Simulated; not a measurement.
# CrGe2As4: results and run times by method

The system is a slab of composition CrGe2As4. A run at the r²SCAN level (7 atoms, 12×12×1 k mesh) took 56 s, on 4 threads of an AMD EPYC (Zen 3).

Cell: 7 atoms, edges of 3.622, 3.622 and 43.966 Å, angles of 90°, 90° and 120°. Single points with forces, stress and bands on a path, computed with an electronic-structure code. Settings: a 12×12×1 k mesh; no spin polarisation. Each one ran with 4 threads of an AMD EPYC (Zen 3).

| Method | Basis | Gap (eV) | Largest force (eV/Å) | Wall time | Notes |
| --- | --- | --- | --- | --- | --- |
| PBE | PAW, 420 eV | 0.10 | 0.434 | 44 s | also fields on a grid |
| r²SCAN | PAW, 500 eV | 0.14 | 0.001 | 56 s |  |

No cost ratio is given, since the runs differ in settings.

Another structure of this composition, at the start: 7 atoms, edges of 3.650, 3.650 and 43.966 Å, angles of 90°, 90° and 120°. Relaxation of the atoms and part of the cell, run with an electronic-structure code. Further output: fields on a grid. Settings: plane waves to 500 eV with PAW; a 12×12×1 k mesh; no spin polarisation. r²SCAN took 4.7 min on 4 threads of an AMD EPYC (Zen 3). Result: gap 0.14 eV.

The r²SCAN (single point) run was launched with `dft run input.yaml --threads 4 --pin off --max-ram 5529MiB --backend cpu --events-out ev --progress --plain --runs-dir out`.

Each time is the wall time of a single run on a host shared with other jobs, which makes it rough. The program was a development build of December 2026, and later builds may differ in speed. Gaps lie between the cell's highest filled and lowest empty level on the k mesh. Results belong to these settings; their convergence is not shown here.
